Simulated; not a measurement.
# Mg2SbAs3: results and run times by method

The system is a crystal of composition Mg2SbAs3. A relaxation of cell and atoms at the r²SCAN+rVV10 level (6 atoms, 6×6×6 k mesh) finished in 10 min, on 2 threads of an AMD EPYC 7R13 (Zen 3).

Starting cell: 6 atoms, space group Cm, edges of 6.039, 6.039 and 6.559 Å, angles of 128.4°, 128.4° and 49°, 21.99 Å³ per atom. Relaxation of cell and atoms, run with an electronic-structure code. Settings: plane waves to 500 eV with PAW; a 6×6×6 k mesh; no spin polarisation. r²SCAN+rVV10 took 10 min on 2 threads of an AMD EPYC 7R13 (Zen 3). Result: relaxed volume 22.64 Å³/atom, no gap.

Starting cell: 12 atoms, space group P1, edges of 6.056, 11.894 and 6.546 Å, angles of 127.8°, 128.5° and 49.3°, 21.85 Å³ per atom. Relaxation of cell and atoms, run with an electronic-structure code. Settings: plane waves to 420 eV with PAW; a 4×2×4 k mesh; no spin polarisation. PBEsol took 33 s on one NVIDIA H100 GPU and 2 threads of an AMD EPYC 7R13 (Zen 3). Result: relaxed volume 21.96 Å³/atom, no gap.

The r²SCAN+rVV10 run was launched with `dft run input.yaml --threads 2 --pin off --max-ram 29491MiB --backend cpu --events-out ev --progress --plain --runs-dir out`.

Times are wall-clock times, each measured once on a shared host, where other jobs can slow it. Other jobs may have used the GPU too. The program was a development build of December 2026, and later builds may differ in speed. Results belong to these settings; their convergence is not shown here.
